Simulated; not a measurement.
Timings for CH2F2GeSi: HF and r²SCAN

CH2F2GeSi has 7 atoms, and is taken here as neutral and with spin multiplicity 1. A run at the r²SCAN-D4/def2-SVP level (102 basis functions) needed 6.6 s, on 2 threads of an AMD EPYC (Zen 3). Every run below took under ten seconds.

Neighbour distances: Ge–F 1.92 Å, Ge–C 2.43 Å, Si–C 1.80 Å, C–H 1.08 Å. Single points, computed with an electronic-structure code. Each one ran with 2 threads of an AMD EPYC (Zen 3).

Method     Basis                     Energy (hartree)  Wall time  Notes
r²SCAN-D4  def2-SVP (102 functions)  −2604.80521       6.6 s      no search from other starts
HF         STO-3G (44 functions)     −2571.85258       1.7 s

No cost ratio is given, since the runs differ in settings.

The r²SCAN-D4/def2-SVP run was launched with:
    dft run input.yaml --threads 2 --pin off --max-ram 4350MiB --events-out events.jsonl --progress --plain --runs-dir runs

Each time is the wall time of a single run on a shared host, where other jobs can slow it. The program was a development build of December 2026, and later builds may differ in speed. Unless noted, its times include a search for a lower state from other starts. The results hold for the settings shown, and need not be converged.
